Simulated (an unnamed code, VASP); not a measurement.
# HfAs4Te2: results and run times by method

The system is a crystal of composition HfAs4Te2. A relaxation of cell and atoms at the r²SCAN+rVV10 level (7 atoms, 6×6×6 k mesh) finished in 3.1 min in the unnamed code, on 4 threads of an Arm Neoverse V2.

Starting cell: 7 atoms, space group I-4, edges of 6.749 Å, angles of 129.3°, 129.3° and 74.6°, 25.63 Å³ per atom. Relaxation of cell and atoms, computed with the unnamed code. Settings: plane waves to 500 eV with PAW; a 6×6×6 k mesh; no spin polarisation. r²SCAN+rVV10 took 3.1 min on 4 threads of an Arm Neoverse V2. Result: relaxed volume 26.21 Å³/atom, no gap.

The cell is the same as at the start above. Single point with forces and stress, computed with VASP 6.6.1. Settings: plane waves to 500 eV with PAW (As, Hf_pv, Te); a 6×6×6 k mesh; no spin polarisation; PBEsol. Result: no gap, pressure 0.1 GPa, largest force 0.021 eV/Å.

The r²SCAN+rVV10 run was launched with `dft run input.yaml --threads 4 --pin off --max-ram 4608MiB --backend cpu --events-out ev --progress --plain --runs-dir out`.

Each time is the wall time of a single run on a shared host, where other jobs can slow it. The unnamed code was a development build of December 2026, and later builds may differ in speed. Results belong to these settings; their convergence is not shown here.
